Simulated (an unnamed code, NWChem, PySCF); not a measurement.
# Timings for Si2H6SO: LDA, CCSD(T) and more

Si2H6SO (SMILES O[SiH]([SiH3])S) has 10 atoms, and is taken here as neutral and with spin multiplicity 1. A run at the CCSD(T)/def2-TZVPP level (241 basis functions) finished in 4.3 min in the unnamed code, on 2 threads of an AMD EPYC 9B14. Every run below took under five minutes.

Neighbour distances include: Si–S 2.15 Å, Si–Si 2.34 Å, Si–O 1.65 Å, S–H 1.34 Å. Single points, computed with the unnamed code. Hardware for each run: 2 threads of an AMD EPYC 9B14.

| Method | Basis | Energy (hartree) | Correlation energy (hartree) | HOMO–LUMO gap (eV) | Dipole (D) | Wall time | Notes |
| --- | --- | --- | --- | --- | --- | --- | --- |
| LDA | def2-TZVPP (241 functions) | −1051.87404 | – | 5.16 | – | 1.4 s |  |
| revPBE-D4 | def2-TZVPP (241 functions) | −1055.94976 | – | 5.26 | – | 2.3 s |  |
| B97M-V | def2-TZVPP (241 functions) | −1055.87626 | – | 5.70 | – | 9.0 s |  |
| r²SCAN-D4 | def2-TZVPP (241 functions) | −1056.03184 | – | 5.82 | 1.64 | 5.5 s | also forces |
| BHLYP-D4 | def2-TZVPP (241 functions) | −1056.12048 | – | 9.21 | – | 3.9 s |  |
| HSE06-D4 | def2-TZVPP (241 functions) | −1055.66394 | – | 6.51 | – | 4.1 s |  |
| PBE0-D4 | def2-TZVPP (241 functions) | −1055.68883 | – | 7.28 | – | 3.8 s |  |
| PBE-QIDH | def2-TZVPP (241 functions) | −1055.41698 | – | – | – | 6.0 s | 16 frozen orbitals |
| MP2 | def2-QZVPP (447 functions) | −1054.65593 | −0.72430 | – | – | 21 s | 16 frozen orbitals |
| RPA@PBE | def2-TZVPP (241 functions) | −1055.00433 | −1.16609 | – | – | 4.9 s | 16 frozen orbitals |
| CCSD(T) | def2-TZVPP (241 functions) | −1054.65130 | −0.75286 | – | – | 4.3 min | 16 frozen orbitals |

At the same numerical settings on the same kind of machine, PBE-QIDH/def2-TZVPP took about 4.5 times as long as LDA/def2-TZVPP, RPA@PBE/def2-TZVPP about 3.6 times and CCSD(T)/def2-TZVPP about 190 times. No ratio to LDA/def2-TZVPP is drawn for r²SCAN-D4/def2-TZVPP or MP2/def2-QZVPP, since the runs differ in settings.

Neighbour distances include: Si–S 2.15 Å, Si–Si 2.34 Å, Si–O 1.65 Å, S–H 1.34 Å. Single points, run with PySCF 2.14.0. Each run used 1 thread of an Intel Xeon 6975P-C (Granite Rapids).

| Method | Basis | Energy (hartree) | Correlation energy (hartree) | HOMO–LUMO gap (eV) | Dipole (D) | Notes |
| --- | --- | --- | --- | --- | --- | --- |
| BP86 | def2-SVP (98 functions) | −1055.79533 | – | 5.48 | 1.87 | also forces |
| TPSS | cc-pVTZ (216 functions) | −1056.23323 | – | 5.59 | 1.60 | also forces |
| HF | def2-SVP (98 functions) | −1053.44803 | – | 13.71 | 2.03 | also forces |
| PBE0 | def2-SVP (98 functions) | −1055.23432 | – | 7.55 | 1.92 | also forces |
| B2PLYP | 6-31G** (98 functions) | −1055.53820 | – | – | – | 16 frozen orbitals |
| MP2 | 6-31+G* (96 functions) | −1054.22100 | −0.46225 | – | – | 16 frozen orbitals; also forces |

At the same numerical settings on the same kind of machine, PBE0/def2-SVP took about as long as BP86/def2-SVP. No ratio to BP86/def2-SVP is drawn for TPSS/cc-pVTZ, B2PLYP/6-31G** or MP2/6-31+G*, since the runs differ in settings.

The geometry is the same as just above. Single points, run with NWChem 7.3.0.

| Method | Basis | Energy (hartree) | Correlation energy (hartree) | HOMO–LUMO gap (eV) | Dipole (D) | Hardware | Notes |
| --- | --- | --- | --- | --- | --- | --- | --- |
| BP86 | def2-SVP (98 functions) | −1055.79533 | – | – | 1.87 | 1 thread, Intel Xeon 6975P-C (Granite Rapids) | also forces |
| HF | def2-SVP (98 functions) | −1053.44803 | – | – | – | 1 thread, AMD EPYC 9R45 (Zen 5) | also forces |
| PBE0 | def2-SVP (98 functions) | −1055.23432 | – | 7.55 | 1.92 | 1 thread, AMD EPYC 9R45 (Zen 5) | also forces |
| B2PLYP | 6-31G** (98 functions) | −1055.53821 | – | – | – | 1 thread, AMD EPYC 9R45 (Zen 5) | 16 frozen orbitals |
| MP2 | 6-31+G* (96 functions) | −1054.22099 | −0.46225 | – | – | 1 thread, AMD EPYC 9R45 (Zen 5) | 16 frozen orbitals; also forces |

No ratio to BP86/def2-SVP is drawn for PBE0/def2-SVP, B2PLYP/6-31G** or MP2/6-31+G*, since the runs differ in hardware or settings.

The CCSD(T)/def2-TZVPP run was launched with `dft run in.yaml --threads 2 --pin off --events-out ev --progress --plain --max-ram 4352MiB`.

Times are wall-clock times, each measured once on a shared host, where other jobs can slow it. The times of the unnamed code are those of a development build of December 2026. Unless noted, its times include a search for a lower state from other starts. The results hold for the settings shown, and need not be converged.
